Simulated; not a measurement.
# HBr2: results and run times by method

HBr2 (SMILES Br.[Br-]) has 3 atoms, and is taken here with a charge of −1 and with spin multiplicity 1. A run at the CCSD(T)/def2-TZVPPD level (131 basis functions) needed 6.0 s, on 2 threads of an Intel Xeon Platinum 8488C (Sapphire Rapids).

Neighbour distances: Br–H 1.71 Å. No bond of normal length joins Br and HBr, which come within 2.14 Å. Single points, run with an electronic-structure code. Settings: def2-TZVPPD (131 functions). Each one ran with 2 threads of an Intel Xeon Platinum 8488C (Sapphire Rapids).

| Method | Energy (hartree) | Correlation energy (hartree) | HOMO–LUMO gap (eV) | Wall time | Notes |
| --- | --- | --- | --- | --- | --- |
| PBE-D4 | −5148.25241 | – | – | 0.75 s |  |
| r²SCAN-D4 | −5148.99422 | – | – | 1.6 s |  |
| B3LYP-D4 | −5149.08975 | – | – | 1.4 s |  |
| PBE0-D4 | −5148.42686 | – | 6.02 | 1.2 s |  |
| ωB97M-V | −5148.72608 | – | – | 3.4 s |  |
| CCSD(T) | −5146.11754 | −0.61902 | – | 6.0 s | 18 frozen orbitals |

At the same numerical settings on the same kind of machine, ωB97M-V took about 2.1 times as long as r²SCAN-D4, and CCSD(T) about 3.8 times.

The CCSD(T) run was launched with `dft run in.yaml --threads 2 --pin off --events-out ev --progress --plain --max-ram 5222MiB`.

Each time is the wall time of a single run on a host shared with other jobs, which makes it rough. The program was a development build of December 2026, and later builds may differ in speed. Unless noted, its times include a search for a lower state from other starts. The results hold for the settings shown, and need not be converged.
